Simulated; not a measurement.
What LDA and CCSD(T) cost for CH6Cl2GeOSi

CH6Cl2GeOSi (SMILES CO[Si](Cl)(Cl)[GeH3]) has 12 atoms, and is taken here as neutral and with spin multiplicity 1. A run at the CCSD(T)/def2-SVP level (144 basis functions) finished in 26 s, on 4 threads of an Arm Neoverse V1.

Neighbour distances include: Ge–Si 2.37 Å, Si–Cl 2.04 to 2.06 Å, Si–O 1.62 Å, C–O 1.41 Å. Single points, run with an electronic-structure code. Hardware for each run: 4 threads of an Arm Neoverse V1.

Method     Basis                       Energy (hartree)  Correlation energy (hartree)  HOMO–LUMO gap (eV)  Dipole (D)  Wall time  Notes
LDA        def2-TZVPP (320 functions)  −3395.84944       –                             5.81                –           2.7 s
revPBE-D4  def2-TZVPP (320 functions)  −3403.66843       –                             5.97                –           4.3 s
B97M-V     def2-TZVPP (320 functions)  −3403.35290       –                             6.52                –           20 s
r²SCAN-D4  def2-TZVPP (320 functions)  −3403.91853       –                             6.47                2.15        11 s       also forces
HF         cc-pVTZ (289 functions)     −3399.80967       –                             –                   2.47        33 s       also forces
HSE06-D4   def2-TZVPP (320 functions)  −3403.23672       –                             7.23                –           10 s
PBE0-D4    def2-TZVPP (320 functions)  −3403.26480       –                             8.00                –           9.5 s
ωB97X-V    def2-TZVPP (320 functions)  −3403.66330       –                             12.33               –           19 s
B2PLYP     def2-TZVPP (320 functions)  −3403.23247       –                             –                   –           14 s       26 frozen orbitals
MP2        def2-TZVPP (320 functions)  −3400.92456       −1.16507                      –                   –           9.5 s      26 frozen orbitals
RPA@PBE    def2-TZVPP (320 functions)  −3401.56664       −1.89962                      –                   –           12 s       26 frozen orbitals
CCSD(T)    def2-SVP (144 functions)    −3399.92621       −0.99684                      –                   –           26 s       26 frozen orbitals

On like hardware and at like settings, B2PLYP/def2-TZVPP took about 5.1 times as long as LDA/def2-TZVPP, MP2/def2-TZVPP about 3.6 times and RPA@PBE/def2-TZVPP about 4.3 times. No ratio to LDA/def2-TZVPP is drawn for r²SCAN-D4/def2-TZVPP or CCSD(T)/def2-SVP, since the runs differ in settings.

The CCSD(T)/def2-SVP run was launched with:
    dft run in.yaml --threads 4 --pin off --events-out ev --progress --plain --max-ram 11315MiB

Times are wall-clock times, each measured once on a host shared with other jobs, which makes it rough. The program was a development build of December 2026, and later builds may differ in speed. Unless noted, its times include a search for a lower state from other starts. Results belong to these settings; their convergence is not shown here.
